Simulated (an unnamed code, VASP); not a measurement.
# How long does r²SCAN take for TlBiTe3?

The system is a crystal of composition TlBiTe3. A relaxation of cell and atoms at the r²SCAN+rVV10 level (10 atoms, 4×4×4 k mesh) needed 3.4 min in the unnamed code, on 4 threads of an Arm Neoverse V2.

Starting cell: 10 atoms, space group R3c, edges of 8.188 Å, angles of 56.6°, 35.78 Å³ per atom. Relaxation of cell and atoms, computed with the unnamed code. Settings: plane waves to 500 eV with PAW; a 4×4×4 k mesh; no spin polarisation. r²SCAN+rVV10 took 3.4 min on 4 threads of an Arm Neoverse V2. Result: relaxed volume 36.32 Å³/atom, gap 0.44 eV.

The cell is the same as at the start above. Single point with forces, stress and fields on a grid, run with VASP 6.6.1. Settings: plane waves to 500 eV with PAW (Bi_d, Te, Tl_d); a 4×4×4 k mesh; no spin polarisation; PBEsol with 1 MPI rank on an AMD EPYC (Zen 5). Result: gap 0.43 eV, pressure 0.0 GPa, largest force 0.005 eV/Å.

The r²SCAN+rVV10 run was launched with `dft run input.yaml --threads 4 --pin off --max-ram 4608MiB --backend cpu --events-out ev --progress --plain --runs-dir out`.

Times are wall-clock times, each measured once on a host shared with other jobs, which makes it rough. The unnamed code was a development build of December 2026, and later builds may differ in speed. Gaps are read on the k mesh, which can miss the band edges. The results hold for the settings shown, and need not be converged.
